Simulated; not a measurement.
# CaMnN2 at 2 levels of theory: results, times and hardware

The system is a crystal of composition CaMnN2. A run at the r²SCAN level (8 atoms, 12×12×4 k mesh) took 2.2 min, on 1 thread of an Arm Neoverse V2.

Cell: 8 atoms, space group P6_3/mmc, edges of 2.913, 2.913 and 10.678 Å, angles of 90°, 90° and 120°, 9.81 Å³ per atom. Single point with forces, stress, populations and fields on a grid, computed with an electronic-structure code. Settings: plane waves to 420 eV with PAW; a 12×12×4 k mesh; spin-polarised. PBE took 41 s on 1 thread of an Arm Neoverse V2. Result: no gap, pressure 19.8 GPa, largest force 1.749 eV/Å, net moment 5.73 μB.

The forces show that the atoms are well away from equilibrium.

Another cell: 8 atoms, space group P6_3/mmc, edges of 3.297, 3.297 and 10.726 Å, angles of 90°, 90° and 120°, 12.62 Å³ per atom. Single point with forces, stress and populations, computed with an electronic-structure code. Settings: plane waves to 500 eV with PAW; a 12×12×4 k mesh; spin-polarised. r²SCAN took 2.2 min on 1 thread of an Arm Neoverse V2. Result: no gap, pressure −19.3 GPa, largest force 0.749 eV/Å, net moment 6.00 μB.

The forces show that the atoms are well away from equilibrium.

The r²SCAN run was launched with `dft run input.yaml --threads 1 --pin off --max-ram 2560MiB --backend cpu --events-out ev --progress --plain --runs-dir out`.

Each time is the wall time of a single run on a shared host, where other jobs can slow it. The times of the program are those of a development build of December 2026. With spin, its times can include a search for a lower state. Some runs may not have reached the lowest state. The results hold for the settings shown, and need not be converged.
